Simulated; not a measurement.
Timings for Bi3O3: PBE, CCSD(T) and more

Bi3O3 has 6 atoms, and is taken here with a charge of +1 and with spin multiplicity 1. A run at the CCSD(T)/def2-SVP level (120 basis functions) finished in 32 s, on 4 threads of an Arm Neoverse V1, building on an earlier run. Every run below took under a minute.

Neighbour distances: Bi–Bi 3.05 to 3.36 Å, Bi–O 2.09 to 2.30 Å. Single points, computed with an electronic-structure code. Settings: no search from other starts; core potential. Each run used 4 threads of an Arm Neoverse V1.

Method     Basis                       Energy (hartree)  Correlation energy (hartree)  HOMO–LUMO gap (eV)  Wall time  Notes
PBE-D4     def2-TZVP (243 functions)   −869.44278        –                             1.49                4.2 s      started from an earlier run; also forces
r²SCAN-D4  def2-TZVP (243 functions)   −869.75204        –                             1.80                7.0 s      started from an earlier run
B3LYP-D4   def2-TZVP (243 functions)   −869.77439        –                             2.67                6.5 s      started from an earlier run
HSE06-D4   def2-TZVP (243 functions)   −869.30140        –                             2.31                6.5 s      started from an earlier run
PBE0-D4    def2-TZVP (243 functions)   −869.31287        –                             3.04                7.5 s      started from an earlier run
MP2        def2-TZVP (243 functions)   −867.19580        −2.02460                      –                   9.5 s      15 frozen orbitals; started from an earlier run
RPA@HF     def2-TZVPP (243 functions)  −866.28881        −1.11423                      –                   26 s       30 frozen orbitals; unrestricted
CCSD(T)    def2-SVP (120 functions)    −865.79078        −0.95073                      –                   32 s       15 frozen orbitals; started from an earlier run

No ratio to PBE-D4/def2-TZVP is drawn for the higher levels, since the runs differ in settings. ⟨S²⟩ of the unrestricted determinant reaches 0.41, against 0.00 for a pure spin state.

The CCSD(T)/def2-SVP run was launched with:
    dft run in.yaml --threads 4 --pin off --events-out ev --progress --plain --max-ram 4787MiB

Each time is the wall time of a single run on a host shared with other jobs, which makes it rough. The times of the program are those of a development build of December 2026. The results hold for the settings shown, and need not be converged.
